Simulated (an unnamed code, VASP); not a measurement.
# Ti2S: PBE and r²SCAN

The system is a crystal of composition Ti2S. A relaxation of cell and atoms at the r²SCAN level (6 atoms, 12×12×4 k mesh) took 2.1 min in the unnamed code, on 1 thread of a virtual AMD Turin (Zen 5).

Starting cell: 6 atoms, space group P6_3/mmc, edges of 3.227, 3.227 and 11.206 Å, angles of 90°, 90° and 120°, 16.85 Å³ per atom. Relaxation of cell and atoms, computed with the unnamed code. Settings: plane waves to 500 eV with PAW; a 12×12×4 k mesh; no spin polarisation. r²SCAN took 2.1 min on 1 thread of a virtual AMD Turin (Zen 5). Result: relaxed volume 16.05 Å³/atom, no gap.

Starting cell: 6 atoms, space group P6_3/mmc, edges of 3.234, 3.234 and 11.267 Å, angles of 90°, 90° and 120°, 17.01 Å³ per atom. Relaxation of cell and atoms, computed with VASP 6.6.1. Settings: plane waves to 500 eV with PAW (S, Ti_sv); a 12×12×4 k mesh; no spin polarisation; PBE. Result: relaxed volume 16.14 Å³/atom, no gap.

The r²SCAN run was launched with `dft run input.yaml --threads 1 --pin off --max-ram 2560MiB --backend cpu --events-out ev --progress --plain --runs-dir out`.

Times are wall-clock times, each measured once on a host shared with other jobs, which makes it rough. The times of the unnamed code are those of a development build of December 2026. The results hold for the settings shown, and need not be converged.
